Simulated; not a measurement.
# CH4AlLiSe: results and run times by method

CH4AlLiSe has 8 atoms, and is taken here as neutral and with spin multiplicity 1. A run at the r²SCAN-D4/def2-SVP level (93 basis functions) finished in 1.7 s, on 2 threads of an Arm Neoverse V1. Every run below took under ten seconds.

Neighbour distances include: Al–Se 2.27 Å, Li–Se 2.32 Å, Al–C 1.98 Å, Li–Al 2.92 Å. Single points, computed with an electronic-structure code. Hardware for each run: 2 threads of an Arm Neoverse V1.

| Method | Basis | Energy (hartree) | Wall time | Notes |
| --- | --- | --- | --- | --- |
| r²SCAN-D4 | def2-SVP (93 functions) | −2691.64990 | 1.7 s | no search from other starts |
| HF | STO-3G (41 functions) | −2659.77041 | 0.18 s |  |

No cost ratio is given, since the runs differ in settings.

The r²SCAN-D4/def2-SVP run was launched with `dft run input.yaml --threads 2 --pin off --max-ram 4350MiB --events-out events.jsonl --progress --plain --runs-dir runs`.

Times are wall-clock times, each measured once on a shared host, where other jobs can slow it. The program was a development build of December 2026, and later builds may differ in speed. Unless noted, its times include a search for a lower state from other starts. The results hold for the settings shown, and need not be converged.
